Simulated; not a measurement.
# Ge3Se4 at 5 levels of theory: results, times and hardware

Ge3Se4 has 7 atoms, and is taken here as neutral and with spin multiplicity 1. A run at the RPA@PBE/def2-SVP level (224 basis functions) needed 19 s, on 4 threads of an Intel Xeon Platinum 8175M (Skylake), building on an earlier run.

Neighbour distances: Se–Se 2.39 Å, Ge–Se 2.43 to 2.74 Å. Single points, run with an electronic-structure code. Settings: no search from other starts; started from an earlier run. Each run used 4 threads of an Intel Xeon Platinum 8175M (Skylake).

| Method | Basis | Energy (hartree) | Correlation energy (hartree) | HOMO–LUMO gap (eV) | Wall time | Notes |
| --- | --- | --- | --- | --- | --- | --- |
| PBE-D4 | def2-SVP (224 functions) | −15833.19137 | – | 1.95 | 6.5 s |  |
| r²SCAN-D4 | def2-TZVP (336 functions) | −15837.41664 | – | 2.18 | 28 s |  |
| PBE0-D4 | def2-SVP (224 functions) | −15833.62639 | – | 3.53 | 19 s |  |
| MP2 | def2-SVP (224 functions) | −15825.27239 | −1.58495 | – | 26 s | 63 frozen orbitals |
| RPA@PBE | def2-SVP (224 functions) | −15825.79673 | −2.23563 | – | 19 s | 63 frozen orbitals |

No ratio to PBE-D4/def2-SVP is drawn for the higher levels, because of different settings or a start from an earlier run.

The RPA@PBE/def2-SVP run was launched with `dft run in.yaml --threads 4 --pin off --events-out ev --progress --plain --max-ram 4787MiB`.

Times are wall-clock times, each measured once on a shared host, where other jobs can slow it. The program was a development build of December 2026, and later builds may differ in speed. The results hold for the settings shown, and need not be converged.
